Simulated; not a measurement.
# What LDA and CCSD(T) cost for Si2H6SO2

Si2H6SO2 (SMILES O[SiH](S)O[SiH3]) has 11 atoms, and is taken here as neutral and with spin multiplicity 1. A run at the CCSD(T)/def2-TZVPP level (272 basis functions) finished in 2.6 min, on 4 threads of an Arm Neoverse V2. Every run below took under five minutes.

Neighbour distances include: Si–S 2.13 Å, Si–O 1.63 to 1.64 Å, S–H 1.34 Å, Si–H 1.47 to 1.49 Å. Single points, computed with an electronic-structure code. Each one ran with 4 threads of an Arm Neoverse V2.

| Method | Basis | Energy (hartree) | Correlation energy (hartree) | HOMO–LUMO gap (eV) | Dipole (D) | Wall time | Notes |
| --- | --- | --- | --- | --- | --- | --- | --- |
| LDA | def2-TZVPP (272 functions) | −1126.70524 | – | 5.46 | – | 1.2 s |  |
| revPBE-D4 | def2-TZVPP (272 functions) | −1131.27870 | – | 5.68 | – | 1.9 s |  |
| B97M-V | def2-TZVPP (272 functions) | −1131.21537 | – | 6.17 | – | 8.0 s |  |
| r²SCAN-D4 | def2-TZVPP (272 functions) | −1131.35955 | – | 6.33 | 1.32 | 4.6 s | also forces |
| BHLYP-D4 | def2-TZVPP (272 functions) | −1131.45486 | – | 9.58 | – | 3.4 s |  |
| HSE06-D4 | def2-TZVPP (272 functions) | −1130.94031 | – | 6.93 | – | 3.3 s |  |
| PBE0-D4 | def2-TZVPP (272 functions) | −1130.96841 | – | 7.70 | – | 3.1 s |  |
| PBE-QIDH | def2-TZVPP (272 functions) | −1130.69325 | – | – | – | 5.5 s | 17 frozen orbitals |
| MP2 | def2-QZVPP (504 functions) | −1129.91977 | −0.96895 | – | – | 19 s | 17 frozen orbitals |
| RPA@PBE | def2-TZVPP (272 functions) | −1130.32865 | −1.48799 | – | – | 4.6 s | 17 frozen orbitals |
| CCSD(T) | def2-TZVPP (272 functions) | −1129.89224 | −0.97946 | – | – | 2.6 min | 17 frozen orbitals |

On like hardware and at like settings, PBE-QIDH/def2-TZVPP took about 4.4 times as long as LDA/def2-TZVPP, RPA@PBE/def2-TZVPP about 3.6 times and CCSD(T)/def2-TZVPP about 120 times. No ratio to LDA/def2-TZVPP is drawn for r²SCAN-D4/def2-TZVPP or MP2/def2-QZVPP, since the runs differ in settings.

The CCSD(T)/def2-TZVPP run was launched with `dft run in.yaml --threads 4 --pin off --events-out ev --progress --plain --max-ram 10444MiB`.

Each time is the wall time of a single run on a host shared with other jobs, which makes it rough. The program was a development build of December 2026, and later builds may differ in speed. Unless noted, its times include a search for a lower state from other starts. Results belong to these settings; their convergence is not shown here.
